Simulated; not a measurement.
# What PBE and CCSD(T) cost for TlCl2

TlCl2 has 3 atoms, and is taken here with a charge of +1 and with spin multiplicity 1. A run at the CCSD(T)/def2-TZVPP level (134 basis functions) took 4.2 s, on 4 threads of an Arm Neoverse V2, building on an earlier run. Every run below took under ten seconds.

Neighbour distances: Tl–Cl 2.47 Å. Single points, run with an electronic-structure code. Settings: core potential. Each run used 4 threads of an Arm Neoverse V2.

| Method | Basis | Energy (hartree) | Correlation energy (hartree) | HOMO–LUMO gap (eV) | Wall time | Notes |
| --- | --- | --- | --- | --- | --- | --- |
| PBE-D4 | def2-TZVP (124 functions) | −1092.32688 | – | 1.07 | 0.75 s | no search from other starts; started from an earlier run |
| r²SCAN-D4 | def2-TZVP (124 functions) | −1092.67338 | – | 1.34 | 1.8 s | no search from other starts; started from an earlier run |
| PBE0-D4 | def2-TZVP (124 functions) | −1092.34941 | – | 3.15 | 1.0 s |  |
| CCSD(T) | def2-TZVPP (134 functions) | −1091.02061 | −0.76119 | – | 4.2 s | 14 frozen orbitals; no search from other starts; started from an earlier run |

No ratio to PBE-D4/def2-TZVP is drawn for r²SCAN-D4/def2-TZVP, PBE0-D4/def2-TZVP or CCSD(T)/def2-TZVPP, because of different settings or a start from an earlier run.

The CCSD(T)/def2-TZVPP run was launched with `dft run in.yaml --threads 4 --pin off --events-out ev --progress --plain --max-ram 3916MiB`.

Times are wall-clock times, each measured once on a host shared with other jobs, which makes it rough. The program was a development build of December 2026, and later builds may differ in speed. Unless noted, its times include a search for a lower state from other starts. Results belong to these settings; their convergence is not shown here.
